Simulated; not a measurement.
# How long does PBE0 take for CH3F3Ge?

CH3F3Ge has 8 atoms, and is taken here with a charge of −1 and with spin multiplicity 2. A run at the PBE0-D4/def2-TZVPD level (238 basis functions) took 13 s, on 4 threads of an Arm Neoverse V1, building on an earlier run.

Neighbour distances: Ge–F 1.72 Å, Ge–C 1.91 Å, C–H 1.10 Å. Single points, computed with an electronic-structure code. Settings: def2-TZVPD (238 functions); unrestricted; no search from other starts; started from an earlier run. Each run used 4 threads of an Arm Neoverse V1.

| Method | Energy (hartree) | Wall time |
| --- | --- | --- |
| PBE-D4 | −2416.07470 | 6.0 s |
| r²SCAN-D4 | −2416.56528 | 14 s |
| PBE0-D4 | −2416.12435 | 13 s |

No ratio to PBE-D4 is drawn for r²SCAN-D4 or PBE0-D4, because of a start from an earlier run. The highest filled level lies above zero in at least one run, where the extra charge is then held only by the finite basis.

The PBE0-D4 run was launched with `dft run in.yaml --threads 4 --pin off --events-out ev --progress --plain --max-ram 3916MiB`.

Each time is the wall time of a single run on a shared host, where other jobs can slow it. The times of the program are those of a development build of December 2026. Results belong to these settings; their convergence is not shown here.
